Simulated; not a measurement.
How long does PBE0-DH take for CH9NSi2?

CH9NSi2 has 13 atoms, and is taken here with a charge of −1 and with spin multiplicity 2. A run at the PBE0-DH/6-31G level (62 basis functions) took 4.0 s, on 4 threads of an Arm Neoverse V2. Every run below took under five minutes.

Neighbour distances: Si–N 1.70 to 1.78 Å, C–N 1.42 Å, Si–H 1.47 to 1.55 Å, C–H 1.10 to 1.14 Å. The geometry need not be a minimum. Single point with forces, run with an electronic-structure code. Settings: 6-31G* (82 functions); unrestricted. ωB97X took 2.3 min on 4 threads of an Intel Xeon Platinum 8488C (Sapphire Rapids). Result: energy −677.09939 hartree.

Another geometry was used too. Neighbour distances: Si–N 1.83 Å, C–N 1.54 Å, Si–H 1.56 to 1.58 Å, C–H 1.16 Å. The geometry need not be a minimum. Single point with forces, computed with an electronic-structure code. Settings: 6-31G (62 functions); unrestricted. PBE0-DH (12 frozen orbitals) took 4.0 s on 4 threads of an Arm Neoverse V2. Result: energy −676.57454 hartree.

The PBE0-DH/6-31G run was launched with:
    dft run in.yaml --threads 4 --pin off --events-out ev --progress --plain --max-ram 3916MiB

Times are wall-clock times, each measured once on a shared host, where other jobs can slow it. The times of the program are those of a development build of December 2026. Unless noted, its times include a search for a lower state from other starts. Results belong to these settings; their convergence is not shown here.
